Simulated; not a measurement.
What PBE and RPA@PBE cost for C10H18O4RuSn2

C10H18O4RuSn2 has 35 atoms, and is taken here as neutral and with spin multiplicity 1. A run at the RPA@PBE/def2-SVP level (369 basis functions) finished in 7.0 s, on one NVIDIA H100 GPU and 2 threads of an AMD EPYC 7R13 (Zen 3), building on an earlier run.

Neighbour distances include: Ru–Sn 2.74 Å, Sn–C 2.18 to 2.19 Å, Ru–C 1.93 Å, C–O 1.16 Å. Single points, run with an electronic-structure code. Settings: no search from other starts; core potential; started from an earlier run. Hardware for each run: one NVIDIA H100 GPU and 2 threads of an AMD EPYC 7R13 (Zen 3).

Method     Basis                      Energy (hartree)  Correlation energy (hartree)  HOMO–LUMO gap (eV)  Wall time  Notes
PBE-D4     def2-SVP (369 functions)   −1215.18794       –                             2.74                3.3 s
r²SCAN-D4  def2-TZVP (682 functions)  −1216.63266       –                             3.03                6.0 s      density fitting
B3LYP-D4   def2-TZVP (682 functions)  −1217.02330       –                             4.08                4.7 s      density fitting
PBE0-D4    def2-SVP (369 functions)   −1215.17340       –                             4.55                4.9 s
B2PLYP     def2-TZVP (682 functions)  −1215.69119       –                             –                   8.5 s      22 frozen orbitals; density fitting
MP2        def2-SVP (369 functions)   −1211.83811       −2.89448                      –                   4.4 s      22 frozen orbitals
RPA@PBE    def2-SVP (369 functions)   −1213.09060       −4.34103                      –                   7.0 s      22 frozen orbitals

No ratio to PBE-D4/def2-SVP is drawn for the higher levels, because of different settings or a start from an earlier run.

The RPA@PBE/def2-SVP run was launched with:
    dft run in.yaml --threads 2 --pin off --events-out ev --progress --plain --max-ram 32768MiB --backend cuda --devices 0, --max-vram 18GiB

Each time is the wall time of a single run on a host shared with other jobs, which makes it rough. Other jobs may have used the GPU too. The times of the program are those of a development build of December 2026. The results hold for the settings shown, and need not be converged.
